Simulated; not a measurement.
# The cost of calculations on GeSiH

GeSiH has 3 atoms, and is taken here with a charge of −1 and with spin multiplicity 3, which need not be its ground state. A run at the CCSD(T)/def2-TZVPPD level (119 basis functions) took 15 s, on one NVIDIA H100 GPU and 1 thread of an AMD EPYC 7R13 (Zen 3). Every run below took under a minute.

Neighbour distances: Ge–Si 2.30 Å, Ge–H 1.82 Å, Si–H 1.67 Å. Single points, computed with an electronic-structure code. Settings: unrestricted.

| Method | Basis | Energy (hartree) | Correlation energy (hartree) | Wall time | Hardware | Notes |
| --- | --- | --- | --- | --- | --- | --- |
| PBE | aug-cc-pVDZ (72 functions) | −2366.54163 | – | 21 s | 1 thread, AMD EPYC 7R13 (Zen 3) |  |
| r²SCAN | aug-cc-pVDZ (72 functions) | −2366.96061 | – | 52 s | 1 thread, AMD EPYC 7R13 (Zen 3) |  |
| B3LYP | aug-cc-pVDZ (72 functions) | −2367.06515 | – | 27 s | 1 thread, AMD EPYC 7R13 (Zen 3) |  |
| PBE0 | aug-cc-pVDZ (72 functions) | −2366.61744 | – | 18 s | 1 thread, AMD EPYC 7R13 (Zen 3) |  |
| ωB97M-V | aug-cc-pVDZ (72 functions) | −2366.86074 | – | 36 s | 1 thread, AMD EPYC 7R13 (Zen 3) |  |
| B2PLYP | aug-cc-pVDZ (72 functions) | −2366.45113 | – | 14 s | 1 thread, AMD EPYC 7R13 (Zen 3) | 19 frozen orbitals |
| CCSD(T) | def2-TZVPPD (119 functions) | −2365.04466 | −0.23277 | 15 s | 1 × NVIDIA H100 + 1 thread, AMD EPYC 7R13 (Zen 3) | 19 frozen orbitals |

No ratio to PBE/aug-cc-pVDZ is drawn for the higher levels, because of different hardware or settings or searches for a lower state. The highest filled level lies above zero in at least one run, where the extra charge is then held only by the finite basis.

The CCSD(T)/def2-TZVPPD run was launched with `dft run in.yaml --threads 1 --pin off --events-out ev --progress --plain --max-ram 16896MiB --backend cuda --devices 0, --max-vram 18GiB`.

Each time is the wall time of a single run on a host shared with other jobs, which makes it rough. Other jobs may have used the GPU too. The times of the program are those of a development build of December 2026. Unless noted, its times include a search for a lower state from other starts. Results belong to these settings; their convergence is not shown here.
